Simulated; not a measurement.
C2H6BLi at 2 levels of theory: results, times and hardware

C2H6BLi has 10 atoms, and is taken here as neutral and with spin multiplicity 1. A run at the r²SCAN-D4/def2-SVP level (81 basis functions) needed 4.2 s, on 1 thread of an Intel Xeon at 2.5 GHz (Skylake/Cascade Lake). Every run below took under ten seconds.

Neighbour distances include: C–C 1.50 Å, B–C 1.38 Å, Li–C 2.17 to 2.31 Å, Li–B 2.50 Å. Single points, computed with an electronic-structure code. Each one ran with 1 thread of an Intel Xeon at 2.5 GHz (Skylake/Cascade Lake).

Method     Basis                    Energy (hartree)  Wall time  Notes
r²SCAN-D4  def2-SVP (81 functions)  −111.90962        4.2 s      no search from other starts
HF         STO-3G (26 functions)    −109.89727        0.41 s

No cost ratio is given, since the runs differ in settings.

The r²SCAN-D4/def2-SVP run was launched with:
    dft run input.yaml --threads 1 --pin off --max-ram 2610MiB --events-out events.jsonl --progress --plain --runs-dir runs

Times are wall-clock times, each measured once on a host shared with other jobs, which makes it rough. The times of the program are those of a development build of December 2026. Unless noted, its times include a search for a lower state from other starts. Results belong to these settings; their convergence is not shown here.
